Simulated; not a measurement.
# Timings for Zn16Se15: PBE, HSE06 and more

The system is a supercell of composition Zn16Se15 with a charge of −1 per cell. A run at the HSE06 level (31 atoms, 1×1×1 shifted k mesh) finished in 5.7 min, on 8 threads of an AMD EPYC 7R43 (Zen 3), building on an earlier run. Every run below took under ten minutes.

Cell: 31 atoms, edges of 9.812 Å, angles of 109.5°, 23.46 Å³ per atom. Single points with forces, run with an electronic-structure code. Settings: a 1×1×1 shifted k mesh; spin-polarised; total moment held. Each one ran with 8 threads of an AMD EPYC 7R43 (Zen 3).

| Method | Basis | Gap (eV) | Largest force (eV/Å) | Net moment (μB) | Wall time | Notes |
| --- | --- | --- | --- | --- | --- | --- |
| PBE | PAW (an earlier set), 550 eV | 0.29 | 0.029 | 1.00 | 22 s |  |
| r²SCAN | PAW (an earlier set), 500 eV | 0.61 | 0.111 | 1.00 | 29 s |  |
| HSE06 | PAW (an earlier set), 420 eV | – | 0.207 | – | 5.7 min | started from an earlier run; also populations, field gradients and analysis of states |

No ratio to PBE is drawn for r²SCAN or HSE06, since the runs differ in settings. At one k point in this cell, the results of HSE06 may be off.

The HSE06 run was launched with `dft run input.yaml --threads 8 --pin off --max-ram 18841MiB --backend cpu --events-out ev --progress --plain --runs-dir out`.

Each time is the wall time of a single run on a host shared with other jobs, which makes it rough. The times of the program are those of a development build of December 2026. With spin, its times can include a search for a lower state. Gaps lie between the cell's highest filled and lowest empty level on the k mesh. The 1×1×1 mesh is coarse, and a denser one would cost more. The results hold for the settings shown, and need not be converged.
